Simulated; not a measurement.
# Timings for C2H6BeGe: HF and r²SCAN

C2H6BeGe has 10 atoms, and is taken here as neutral and with spin multiplicity 1. A run at the r²SCAN-D4/def2-SVP level (99 basis functions) needed 2.2 s, on 2 threads of an Arm Neoverse V1. Every run below took under ten seconds.

Neighbour distances include: Ge–C 2.01 Å, C–C 1.55 Å, Be–C 1.68 to 1.98 Å, Ge–H 1.64 Å. Single points, computed with an electronic-structure code. Hardware for each run: 2 threads of an Arm Neoverse V1.
- r²SCAN-D4 (def2-SVP, 99 functions; no search from other starts): 2.2 s; energy −2171.09596 hartree
- HF (STO-3G, 39 functions): 0.18 s; energy −2144.39009 hartree

No ratio is drawn from the two times, since the runs differ in settings.

The r²SCAN-D4/def2-SVP run was launched with `dft run input.yaml --threads 2 --pin off --max-ram 4350MiB --events-out events.jsonl --progress --plain --runs-dir runs`.

Times are wall-clock times, each measured once on a host shared with other jobs, which makes it rough. The program was a development build of December 2026, and later builds may differ in speed. Unless noted, its times include a search for a lower state from other starts. Results belong to these settings; their convergence is not shown here.
